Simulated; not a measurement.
# How long does ωB97M-V take for C2H4AlN?

C2H4AlN (SMILES [CH]1=N[CH2][AlH]1) has 8 atoms, and is taken here as neutral and with spin multiplicity 1. A geometry optimisation at the ωB97M-V/def2-SVP level (80 basis functions) finished in 62 s, on 1 thread of an Arm Neoverse V2.

Neighbour distances at the start: Al–C 1.98 to 2.00 Å, C–N 1.30 to 1.49 Å, Al–H 1.62 Å, C–H 1.11 Å. Geometry optimisation, computed with an electronic-structure code. Settings: def2-SVP (80 functions). ωB97M-V took 62 s on 1 thread of an Arm Neoverse V2. Result: energy −375.47579 hartree, dipole 1.91 D.

Neighbour distances at the start: Al–C 1.73 to 1.94 Å, C–N 1.30 to 1.42 Å, Al–H 1.60 Å, C–H 1.13 to 1.15 Å. Geometry optimisation, run with an electronic-structure code. Settings: def2-SVP (80 functions). PBE-D4 took 24 s on 2 threads of an Arm Neoverse V1. Result: energy −375.25182 hartree, dipole 1.23 D.

The ωB97M-V run was launched with `dft run input.yaml --threads 1 --pin off --max-ram 2560MiB --backend cpu --events-out ev --progress --plain --runs-dir out`.

Each time is the wall time of a single run on a host shared with other jobs, which makes it rough. The times of the program are those of a development build of December 2026. Unless noted, its times include a search for a lower state from other starts. The results hold for the settings shown, and need not be converged.
